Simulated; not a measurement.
# Timings for ScAlN2: PBE, HSE06 and more

The system is a crystal of composition ScAlN2. A run at the HSE06 level (8 atoms, 4×4×4 k mesh) took 64 s, on 4 threads of an AMD EPYC 9R45 (Zen 5). Every run below took under five minutes.

Cell: 8 atoms, space group Pmn2_1, edges of 3.340, 6.006 and 4.744 Å, angles of 90°, 11.90 Å³ per atom. Single points with forces, stress and bands on a path, computed with an electronic-structure code. Settings: no spin polarisation. Each run used 4 threads of an AMD EPYC 9R45 (Zen 5).
- PBE (plane waves to 420 eV with PAW; 8×4×6 mesh): 2.9 s; gap 1.94 eV, pressure 3.0 GPa, largest force 0.117 eV/Å
- r²SCAN (plane waves to 500 eV with PAW; 8×4×6 mesh): 4.1 s; gap 2.32 eV, pressure 0.0 GPa, largest force 0.005 eV/Å
- HSE06 (plane waves to 420 eV with PAW; 4×4×4 mesh; also fields on a grid): 64 s; gap 3.17 eV, pressure −0.7 GPa, largest force 0.087 eV/Å
- PBE0 (plane waves to 420 eV with PAW; 4×4×4 mesh; also fields on a grid): 53 s; gap 3.89 eV, pressure −0.8 GPa, largest force 0.088 eV/Å

No ratio to PBE is drawn for r²SCAN, HSE06 or PBE0, since the runs differ in settings.

Starting cell: 8 atoms, space group Pmn2_1, edges of 3.337, 5.978 and 4.901 Å, angles of 90°, 12.22 Å³ per atom. Relaxation of cell and atoms, computed with an electronic-structure code. Settings: plane waves to 500 eV with PAW; an 8×4×6 k mesh; no spin polarisation. r²SCAN took 27 s on 4 threads of an AMD EPYC 9R45 (Zen 5). Result: relaxed volume 11.90 Å³/atom, gap 2.32 eV.

The HSE06 run was launched with `dft run input.yaml --threads 4 --pin off --max-ram 6451MiB --backend cpu --events-out ev --progress --plain --runs-dir out`.

Each time is the wall time of a single run on a host shared with other jobs, which makes it rough. The times of the program are those of a development build of December 2026. Gaps are read on the k mesh, which can miss the band edges. The results hold for the settings shown, and need not be converged.
